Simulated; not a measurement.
# How long does CCSD(T) take for CH4FSi?

CH4FSi (SMILES F[CH][SiH3]) has 7 atoms, and is taken here as neutral and with spin multiplicity 2. A run at the CCSD(T)/def2-TZVPP level (160 basis functions) needed 81 s, on 2 threads of an Arm Neoverse V1.

Neighbour distances: Si–C 1.85 Å, C–F 1.34 Å, Si–H 1.48 to 1.49 Å, C–H 1.09 Å. Single points, computed with an electronic-structure code. Settings: def2-TZVPP (160 functions); unrestricted. Hardware for each run: 2 threads of an Arm Neoverse V1.

| Method | Energy (hartree) | Correlation energy (hartree) | Wall time | Notes |
| --- | --- | --- | --- | --- |
| PBE-D4 | −429.53745 | – | 2.5 s |  |
| r²SCAN-D4 | −429.74765 | – | 5.5 s |  |
| B3LYP-D4 | −429.87248 | – | 3.2 s |  |
| PBE0-D4 | −429.57254 | – | 3.2 s |  |
| ωB97M-V | −429.76192 | – | 11 s |  |
| CCSD(T) | −429.14950 | −0.56959 | 81 s | 7 frozen orbitals |

No ratio to PBE-D4 is drawn for the higher levels, because of different settings or searches for a lower state.

The CCSD(T) run was launched with `dft run in.yaml --threads 2 --pin off --events-out ev --progress --plain --max-ram 4352MiB`.

Times are wall-clock times, each measured once on a shared host, where other jobs can slow it. The times of the program are those of a development build of December 2026. Unless noted, its times include a search for a lower state from other starts. The results hold for the settings shown, and need not be converged.
